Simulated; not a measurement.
# Timings for C6H20In2N2: PBE, PBE0 and more

C6H20In2N2 has 30 atoms, and is taken here as neutral and with spin multiplicity 3, which need not be its ground state. A run at the PBE0-D4/def2-TZVP level (468 basis functions) needed 20 s, on one NVIDIA H100 GPU and 2 threads of an AMD EPYC 7R13 (Zen 3).

Neighbour distances include: In–In 3.34 Å, In–N 2.27 Å, In–C 2.18 to 2.19 Å, C–N 1.47 Å. Single points, computed with an electronic-structure code. Settings: def2-TZVP (468 functions); unrestricted; no search from other starts; density fitting; core potential. Each run used one NVIDIA H100 GPU and 2 threads of an AMD EPYC 7R13 (Zen 3).
- PBE-D4 (started from an earlier run): 19 s; energy −730.00700 hartree
- r²SCAN-D4 (started from an earlier run): 25 s; energy −730.38857 hartree
- PBE0-D4: 20 s; energy −730.03226 hartree

No ratio to PBE-D4 is drawn for r²SCAN-D4 or PBE0-D4, because of different settings or a start from an earlier run. A busy host probably lengthened the runs of PBE-D4, r²SCAN-D4 and PBE0-D4.

The PBE0-D4 run was launched with `dft run in.yaml --threads 2 --pin off --events-out ev --progress --plain --max-ram 32768MiB --backend cuda --devices 0, --max-vram 18GiB`.

Times are wall-clock times, each measured once on a host shared with other jobs, which makes it rough. Other jobs may have used the GPU too. The program was a development build of December 2026, and later builds may differ in speed. The results hold for the settings shown, and need not be converged.
